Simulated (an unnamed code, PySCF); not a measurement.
# C5H14Si: results and run times by method

C5H14Si (SMILES CC[SiH](C)CC) has 20 atoms, and is taken here as neutral and with spin multiplicity 1. A run at the CCSD(T)/def2-SVP level (158 basis functions) needed 40 s in the unnamed code, on 4 threads of an Arm Neoverse V1.

Neighbour distances: Si–C 1.89 to 1.90 Å, C–C 1.53 Å, Si–H 1.50 Å, C–H 1.10 to 1.11 Å. Single points, computed with the unnamed code. Each one ran with 4 threads of an Arm Neoverse V1.
- MP2 (def2-TZVPP, 393 functions; 10 frozen orbitals): 12 s; energy −487.55255 hartree, correlation energy −1.02088 hartree
- CCSD(T) (def2-SVP, 158 functions; 10 frozen orbitals): 40 s; energy −487.16459 hartree, correlation energy −0.94976 hartree

No ratio is drawn from the two times, since the runs differ in settings.

Another geometry was used too. Neighbour distances: Si–C 1.90 to 1.91 Å, C–C 1.52 to 1.53 Å, Si–H 1.48 Å, C–H 1.09 Å. NMR calculation with field gradients, computed with PySCF 2.14.0 (with in-house routines). Settings: pcSseg-1 (179 functions); density fitting; PBE0. Result: mean C shielding 181.6 ppm, mean H shielding 30.76 ppm, HOMO–LUMO gap 9.08 eV.

Neighbour distances: Si–C 1.90 to 1.91 Å, C–C 1.52 to 1.53 Å, Si–H 1.48 Å, C–H 1.09 Å. Single point, run with the unnamed code. Settings: def2-SVP (158 functions); no search from other starts. r²SCAN-D4 took 2.4 s on 4 threads of an Arm Neoverse V1. Result: energy −488.08292 hartree.

The CCSD(T)/def2-SVP run was launched with `dft run input.yaml --threads 4 --pin off --max-ram 7830MiB --events-out events.jsonl --progress --plain --runs-dir runs`.

Each time is the wall time of a single run on a host shared with other jobs, which makes it rough. The unnamed code was a development build of December 2026, and later builds may differ in speed. Unless noted, its times include a search for a lower state from other starts. The results hold for the settings shown, and need not be converged.
